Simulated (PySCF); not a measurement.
# C4HClF5O at 3 levels of theory: results, times and hardware

C4HClF5O (SMILES [O-]C(Cl)=CC(F)(F)C(F)(F)F) has 12 atoms, and is taken here with a charge of −1 and with spin multiplicity 1. An NMR calculation at the PBE0/pcSseg-1 level (199 basis functions) needed 35 s in PySCF, on 1 thread of an Arm Neoverse V1. Every run below took under a minute.

Neighbour distances include: C–Cl 1.88 Å, C–F 1.33 to 1.38 Å, C–O 1.21 Å, C–C 1.36 to 1.56 Å. NMR calculations, computed with PySCF 2.14.0 (with in-house routines). Settings: density fitting.

| Method | Basis | Mean C shielding (ppm) | Mean H shielding (ppm) | HOMO–LUMO gap (eV) | Wall time | Hardware | Notes |
| --- | --- | --- | --- | --- | --- | --- | --- |
| BP86 | pcSseg-0 (105 functions) | 60.4 | 31.07 | 4.98 | 26 s | 1 thread, Arm Neoverse V1 | also fields on a grid |
| HCTH407 | pcSseg-0 (105 functions) | 61.9 | 31.18 | 5.00 | 17 s | 1 thread, Arm Neoverse V2 | also field gradients |
| PBE0 | pcSseg-1 (199 functions) | 68.4 | 28.58 | 7.16 | 35 s | 1 thread, Arm Neoverse V1 | continuum solvent, water |

No ratio to BP86/pcSseg-0 is drawn for PBE0/pcSseg-1, since the runs differ in settings.

Times are wall-clock times, each measured once on a shared host, where other jobs can slow it. Results belong to these settings; their convergence is not shown here.
